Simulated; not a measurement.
# The cost of calculations on CH6AlCl

CH6AlCl has 9 atoms, and is taken here as neutral and with spin multiplicity 1. A run at the CCSD(T)/def2-TZVPP level (199 basis functions) needed 42 s, on 2 threads of an Intel Xeon Platinum 8259CL (Cascade Lake). Every run below took under a minute.

Neighbour distances: Al–Cl 2.11 Å, Al–H 1.58 Å, C–H 1.09 to 1.10 Å. No bond of normal length joins AlH2Cl and CH4, which come within 2.40 Å. Single points, run with an electronic-structure code. Each run used 2 threads of an Intel Xeon Platinum 8259CL (Cascade Lake).

| Method | Basis | Energy (hartree) | Correlation energy (hartree) | HOMO–LUMO gap (eV) | Wall time | Notes |
| --- | --- | --- | --- | --- | --- | --- |
| LDA | def2-TZVPP (199 functions) | −741.45941 | – | – | 1.8 s |  |
| PBE-D4 | def2-TZVPP (199 functions) | −744.04141 | – | – | 2.6 s |  |
| B97M-V | def2-TZVPP (199 functions) | −744.26603 | – | – | 11 s |  |
| r²SCAN-D4 | def2-TZVPP (199 functions) | −744.34959 | – | – | 4.9 s |  |
| HF | STO-3G (29 functions) | −734.55153 | – | – | 0.20 s |  |
| B3LYP-D4 | def2-TZVPP (199 functions) | −744.49264 | – | – | 4.3 s |  |
| PBE0-D4 | def2-TZVPP (199 functions) | −744.11578 | – | 7.51 | 5.5 s |  |
| ωB97M-V | def2-TZVPP (199 functions) | −744.35482 | – | – | 10 s |  |
| B2PLYP | def2-TZVPP (199 functions) | −744.14378 | – | – | 6.5 s | 11 frozen orbitals |
| MP2 | def2-QZVPP (377 functions) | −743.41049 | −0.51413 | – | 24 s | 11 frozen orbitals |
| RPA@PBE | def2-TZVPP (199 functions) | −743.69272 | −0.85526 | – | 6.5 s | 11 frozen orbitals |
| CCSD(T) | def2-TZVPP (199 functions) | −743.41821 | −0.54430 | – | 42 s | 11 frozen orbitals |

With matching settings and hardware, B2PLYP/def2-TZVPP took about 2.5 times as long as PBE-D4/def2-TZVPP, RPA@PBE/def2-TZVPP about 2.5 times and CCSD(T)/def2-TZVPP about 16 times. No ratio to PBE-D4/def2-TZVPP is drawn for MP2/def2-QZVPP, since the runs differ in settings.

The CCSD(T)/def2-TZVPP run was launched with `dft run in.yaml --threads 2 --pin off --events-out ev --progress --plain --max-ram 4352MiB`.

Each time is the wall time of a single run on a shared host, where other jobs can slow it. The times of the program are those of a development build of December 2026. Unless noted, its times include a search for a lower state from other starts. Results belong to these settings; their convergence is not shown here.
